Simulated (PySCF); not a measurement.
# CH11NSi3: results and run times by method

CH11NSi3 (SMILES CN[SiH]([SiH3])[SiH3]) has 16 atoms, and is taken here as neutral and with spin multiplicity 1. A TDDFT calculation at the PBE0/def2-SVPD level (200 basis functions) took 33 s in PySCF, on 1 thread of an Arm Neoverse V1. Every run below took under a minute.

Neighbour distances include: Si–Si 2.31 to 2.32 Å, Si–N 1.73 Å, C–N 1.44 Å, Si–H 1.46 to 1.49 Å. TDDFT calculations with polarisability and fields on a grid, computed with PySCF 2.14.0 (with in-house routines). Settings: density fitting. Each one ran with 1 thread of an Arm Neoverse V1.

| Method | Basis | Lowest singlet excitation (eV) | HOMO–LUMO gap (eV) | Wall time | Notes |
| --- | --- | --- | --- | --- | --- |
| PW91 | aug-cc-pVDZ (226 functions) | 4.04 | 3.96 | 49 s | 1 singlet and 5 triplets |
| PBE0 | def2-SVPD (200 functions) | 4.85 | 6.13 | 33 s | 6 singlets and 2 triplets |

No ratio is drawn from the two times, since the runs differ in settings.

Each time is the wall time of a single run on a host shared with other jobs, which makes it rough. Results belong to these settings; their convergence is not shown here.
